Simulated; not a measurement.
# How long does r²SCAN take for CH2ClFGaTe?

CH2ClFGaTe (SMILES FC[Te][Ga+][Cl]) has 7 atoms, and is taken here with a charge of +1 and with spin multiplicity 1. A run at the r²SCAN-D4/def2-SVP level (114 basis functions) needed 4.2 s, on 2 threads of an Arm Neoverse V1. Every run below took under ten seconds.

Neighbour distances include: Ga–Te 2.58 Å, C–Te 2.22 Å, Ga–Cl 2.07 Å, C–F 1.40 Å. Single points, computed with an electronic-structure code. Each run used 2 threads of an Arm Neoverse V1.

| Method | Basis | Energy (hartree) | Wall time | Notes |
| --- | --- | --- | --- | --- |
| r²SCAN-D4 | def2-SVP (114 functions) | −2791.51420 | 4.2 s | no search from other starts; core potential |
| HF | STO-3G (66 functions) | −9039.11016 | 1.2 s |  |

No cost ratio is given, since the runs differ in settings.

The r²SCAN-D4/def2-SVP run was launched with `dft run input.yaml --threads 2 --pin off --max-ram 4350MiB --events-out events.jsonl --progress --plain --runs-dir runs`.

Times are wall-clock times, each measured once on a host shared with other jobs, which makes it rough. The times of the program are those of a development build of December 2026. Unless noted, its times include a search for a lower state from other starts. The results hold for the settings shown, and need not be converged.
